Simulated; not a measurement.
C4H12Cl2NiSe2 at 9 levels of theory: results, times and hardware

C4H12Cl2NiSe2 has 21 atoms, and is taken here as neutral and with spin multiplicity 3, which need not be its ground state. A run at the RPA@PBE/def2-TZVP level (411 basis functions) needed 5.5 s, on one NVIDIA H100 GPU and 2 threads of an AMD EPYC 7R13 (Zen 3), building on an earlier run. Every run below took under ten seconds.

Neighbour distances: Ni–Se 2.39 Å, Ni–Cl 2.21 Å, C–Se 1.96 Å, C–H 1.11 Å. Single points, computed with an electronic-structure code. Settings: unrestricted; no search from other starts. Each run used one NVIDIA H100 GPU and 2 threads of an AMD EPYC 7R13 (Zen 3).

Method     Basis                      Energy (hartree)  Correlation energy (hartree)  Wall time  Notes
LDA        def2-TZVP (411 functions)  −7377.73699       –                             4.1 s      density fitting; started from an earlier run
PBE-D4     def2-TZVP (411 functions)  −7390.18919       –                             3.3 s      density fitting; started from an earlier run
r²SCAN-D4  def2-TZVP (411 functions)  −7391.54733       –                             4.0 s      density fitting; started from an earlier run
HF         STO-3G (104 functions)     −7303.21441       –                             1.8 s
BHLYP-D4   def2-TZVP (411 functions)  −7391.56201       –                             4.4 s      density fitting; started from an earlier run
PBE0-D4    def2-TZVP (411 functions)  −7390.43403       –                             3.6 s      density fitting; started from an earlier run
B2PLYP     def2-TZVP (411 functions)  −7390.29673       –                             6.0 s      37 frozen orbitals; density fitting; started from an earlier run
MP2        def2-TZVP (411 functions)  −7386.41257       −2.19146                      5.5 s      37 frozen orbitals; started from an earlier run
RPA@PBE    def2-TZVP (411 functions)  −7387.46065       −3.51282                      5.5 s      37 frozen orbitals; started from an earlier run

No ratio to PBE-D4/def2-TZVP is drawn for the higher levels, because of different settings or a start from an earlier run. ⟨S²⟩ of the unrestricted determinant reaches 2.95, against 2.00 for a pure spin state.

The RPA@PBE/def2-TZVP run was launched with:
    dft run in.yaml --threads 2 --pin off --events-out ev --progress --plain --max-ram 22528MiB --backend cuda --devices 0, --max-vram 18GiB

Times are wall-clock times, each measured once on a host shared with other jobs, which makes it rough. Other jobs may have used the GPU too. The times of the program are those of a development build of December 2026. The results hold for the settings shown, and need not be converged.
